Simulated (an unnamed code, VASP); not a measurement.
# Timings for TiCoSn: PBE and r²SCAN

The system is a crystal of composition TiCoSn. A run at the r²SCAN level (3 atoms, 5×5×5 k mesh) took 4.1 min in VASP, with 1 MPI rank on an AMD EPYC 7R13 (Zen 3).

Starting cell: 3 atoms, space group F-43m, edges of 4.352 Å, angles of 60°, 19.43 Å³ per atom. Relaxation of cell and atoms, run with the unnamed code. Further output: populations. Settings: plane waves to 420 eV with PAW; a 14×14×14 k mesh; spin-polarised; PBE. Result: relaxed volume 19.39 Å³/atom, no gap, net moment 0.98 μB.

Another cell: 3 atoms, space group F-43m, edges of 4.251 Å, angles of 60°, 18.10 Å³ per atom. Single point with populations, run with VASP 6.6.1. Settings: plane waves to 660 eV with PAW (Co, Sn_d, Ti_sv); a 5×5×5 k mesh; spin-polarised. r²SCAN took 4.1 min with 1 MPI rank on an AMD EPYC 7R13 (Zen 3). Result: no gap, pressure 8.9 GPa, net moment 1.33 μB.

The time of r²SCAN includes a first step with PBE, which took 55 s.

Each step of the r²SCAN run was launched with `mpirun -np 1 vasp_std > vasp.out`.

Each time is the wall time of a single run on a host shared with other jobs, which makes it rough. The unnamed code was a development build of December 2026. Results belong to these settings; their convergence is not shown here.
